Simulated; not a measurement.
# CdSiNH5O at 2 levels of theory: results, times and hardware

CdSiNH5O has 9 atoms, and is taken here as neutral and with spin multiplicity 1. A run at the r²SCAN-D4/def2-SVP level (102 basis functions) finished in 2.0 s, on 2 threads of an Arm Neoverse V2.

Neighbour distances include: Cd–Si 3.11 Å, Cd–O 2.54 Å, Cd–N 2.02 Å, Si–N 1.70 Å. Single points, run with an electronic-structure code. Hardware for each run: 2 threads of an Arm Neoverse V2.
- r²SCAN-D4 (def2-SVP, 102 functions; no search from other starts; core potential): 2.0 s; energy −589.87769 hartree, HOMO–LUMO gap 0.78 eV
- HF (STO-3G, 51 functions): 0.45 s; energy −5827.52253 hartree

No cost ratio is given, since the runs differ in settings.

The r²SCAN-D4/def2-SVP run was launched with `dft run input.yaml --threads 2 --pin off --max-ram 5220MiB --events-out events.jsonl --progress --plain --runs-dir runs`.

Each time is the wall time of a single run on a shared host, where other jobs can slow it. The program was a development build of December 2026, and later builds may differ in speed. Unless noted, its times include a search for a lower state from other starts. The results hold for the settings shown, and need not be converged.
